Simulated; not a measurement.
# How long does RPA@PBE take for W6S15?

W6S15 has 21 atoms, and is taken here as neutral and with spin multiplicity 1. A run at the RPA@PBE/def2-SVP level (462 basis functions) finished in 11 s, on one NVIDIA H100 GPU and 2 threads of an AMD EPYC 7R13 (Zen 3), building on an earlier run. Every run below took under a minute.

Neighbour distances: W–W 2.93 to 3.05 Å, W–S 2.15 to 3.19 Å, S–S 2.58 Å. Single points, run with an electronic-structure code. Settings: no search from other starts; core potential; started from an earlier run. Hardware for each run: one NVIDIA H100 GPU and 2 threads of an AMD EPYC 7R13 (Zen 3).

| Method | Basis | Energy (hartree) | Correlation energy (hartree) | HOMO–LUMO gap (eV) | Wall time | Notes |
| --- | --- | --- | --- | --- | --- | --- |
| BLYP-D4 | def2-TZVP (795 functions) | −6376.87474 | – | 0.83 | 8.0 s | density fitting |
| PBE-D4 | def2-TZVP (795 functions) | −6374.68879 | – | 0.82 | 8.5 s | density fitting |
| r²SCAN-D4 | def2-TZVP (795 functions) | −6376.66867 | – | 0.93 | 15 s | density fitting; also forces |
| PBE0-D4 | def2-TZVP (795 functions) | −6374.70663 | – | 1.90 | 15 s | density fitting; also forces |
| r²SCAN0-D4 | def2-TZVP (795 functions) | −6376.13604 | – | 1.99 | 14 s | density fitting |
| r²SCANh-D4 | def2-TZVP (795 functions) | −6376.45275 | – | 1.35 | 15 s | density fitting |
| MP2 | def2-SVP (462 functions) | −6364.61276 | −4.77233 | – | 13 s | 75 frozen orbitals |
| RPA@PBE | def2-SVP (462 functions) | −6365.75956 | −6.24485 | – | 11 s | 75 frozen orbitals |

No ratio to PBE-D4/def2-TZVP is drawn for the higher levels, because of different settings or a start from an earlier run.

Another geometry was used too. Neighbour distances: W–W 3.67 to 3.81 Å, W–S 2.69 to 3.20 Å. The geometry need not be a minimum. Single point with forces, computed with an electronic-structure code. Settings: def2-SVPD (615 functions); no search from other starts; density fitting; core potential. B2PLYP (75 frozen orbitals) took 52 s on one NVIDIA H100 GPU and 2 threads of an AMD EPYC 7R13 (Zen 3). Result: energy −6370.44617 hartree.

The RPA@PBE/def2-SVP run was launched with `dft run in.yaml --threads 2 --pin off --events-out ev --progress --plain --max-ram 22528MiB --backend cuda --devices 0, --max-vram 18GiB`.

Each time is the wall time of a single run on a shared host, where other jobs can slow it. Other jobs may have used the GPU too. The times of the program are those of a development build of December 2026. Results belong to these settings; their convergence is not shown here.
